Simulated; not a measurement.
# YF3: results and run times by method

YF3 has 4 atoms, and is taken here as neutral and with spin multiplicity 3, which need not be its ground state. A run at the CCSD(T)/def2-TZVPP level (149 basis functions) needed 2.3 min, on 4 threads of an Intel Xeon at 2.5 GHz, building on an earlier run.

Neighbour distances: Y–F 2.06 to 2.10 Å. Single points, computed with an electronic-structure code. Settings: unrestricted; no search from other starts; core potential; started from an earlier run. Each run used 4 threads of an Intel Xeon at 2.5 GHz.

| Method | Basis | Energy (hartree) | Correlation energy (hartree) | Wall time | Notes |
| --- | --- | --- | --- | --- | --- |
| LDA | def2-TZVP (133 functions) | −336.02664 | – | 3.0 s |  |
| PBE-D4 | def2-TZVP (133 functions) | −337.77435 | – | 6.0 s |  |
| r²SCAN-D4 | def2-TZVP (133 functions) | −337.93436 | – | 11 s |  |
| B3LYP-D4 | def2-TZVP (133 functions) | −338.04385 | – | 8.0 s |  |
| CAM-B3LYP-D4 | def2-TZVP (133 functions) | −337.90758 | – | 11 s |  |
| PBE0-D4 | def2-TZVP (133 functions) | −337.71886 | – | 8.0 s |  |
| MP2 | def2-TZVP (133 functions) | −337.31501 | −0.93372 | 8.5 s | 3 frozen orbitals |
| RPA@PBE | def2-TZVP (133 functions) | −337.81354 | −1.57861 | 5.0 s | 3 frozen orbitals |
| CCSD(T) | def2-TZVPP (149 functions) | −337.37185 | −0.98765 | 2.3 min | 3 frozen orbitals |

No ratio to PBE-D4/def2-TZVP is drawn for the higher levels, because of different settings or a start from an earlier run.

The CCSD(T)/def2-TZVPP run was launched with `dft run in.yaml --threads 4 --pin off --events-out ev --progress --plain --max-ram 3916MiB`.

Times are wall-clock times, each measured once on a host shared with other jobs, which makes it rough. The program was a development build of December 2026, and later builds may differ in speed. Results belong to these settings; their convergence is not shown here.
